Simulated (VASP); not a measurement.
SnCl3 at 2 levels of theory: results, times and hardware

The system is a crystal of composition SnCl3. A run at the r²SCAN level (4 atoms, 10×10×10 k mesh) took 4.3 min in VASP, with 1 MPI rank on an Intel Xeon (Emerald Rapids).

Cell: 4 atoms, space group Pm-3m, edges of 4.550 Å, angles of 90°, 23.54 Å³ per atom. Single points, computed with VASP 6.6.1. Settings: a 10×10×10 k mesh; no spin polarisation.

Method  Basis                   Gap (eV)  Pressure (GPa)  Wall time  Hardware
PBE     PAW (Cl, Sn_d), 500 eV  none      −0.1            51 s       1 MPI rank, Intel Xeon Platinum 8488C (Sapphire Rapids)
r²SCAN  PAW (Cl, Sn_d), 550 eV  none      −0.9            4.3 min    1 MPI rank, Intel Xeon (Emerald Rapids)

No ratio is drawn from the two times, since the runs differ in hardware and settings. The time of r²SCAN includes a first step with PBE, which took 66 s.

Each step of the r²SCAN run was launched with:
    mpirun -np 1 vasp_std > vasp.out

Each time is the wall time of a single run on a host shared with other jobs, which makes it rough. Results belong to these settings; their convergence is not shown here.
